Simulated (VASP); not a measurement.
# What PBE and HSE06 cost for Nd

The system is a periodic cell of composition Nd. A run at the HSE06 level (1 atom, 1×1×1 k mesh) took 34 min in VASP, with 1 MPI rank on an Intel Xeon.

Cell: 1 atom, edges of 14.000, 14.400 and 14.800 Å, angles of 90°. Single points with populations, computed with VASP 6.6.1. Settings: a 1×1×1 k mesh; spin-polarised; symmetry off. Hardware for each run: 1 MPI rank on an Intel Xeon.
- PBE (plane waves to 520 eV with PAW (Nd); also fields on a grid): 25 min; gap 0.62 eV, net moment 4.00 μB
- PBEsol (plane waves to 520 eV with PAW (Nd)): 24 min; gap 0.51 eV, net moment 4.00 μB
- r²SCAN (plane waves to 800 eV with PAW (Nd)): 70 min; gap 1.26 eV, net moment 4.00 μB
- HSE06 (plane waves to 520 eV with PAW (Nd)): 34 min; gap 2.00 eV, net moment 4.00 μB
- PBE0 (plane waves to 520 eV with PAW (Nd)): 27 min; gap 2.76 eV, net moment 4.00 μB

No ratio to PBE is drawn for r²SCAN, HSE06 or PBE0, since the runs differ in settings. The times of r²SCAN, HSE06 and PBE0 include a first step with PBE, which took 26 min, 12 min and 13 min.

Each step of the HSE06 run was launched with `mpirun -np 1 vasp_gam > vasp.out`.

Each time is the wall time of a single run on a host shared with other jobs, which makes it rough. Gaps lie between the cell's highest filled and lowest empty level on the k mesh. Some runs may not have reached the lowest state. Results belong to these settings; their convergence is not shown here.
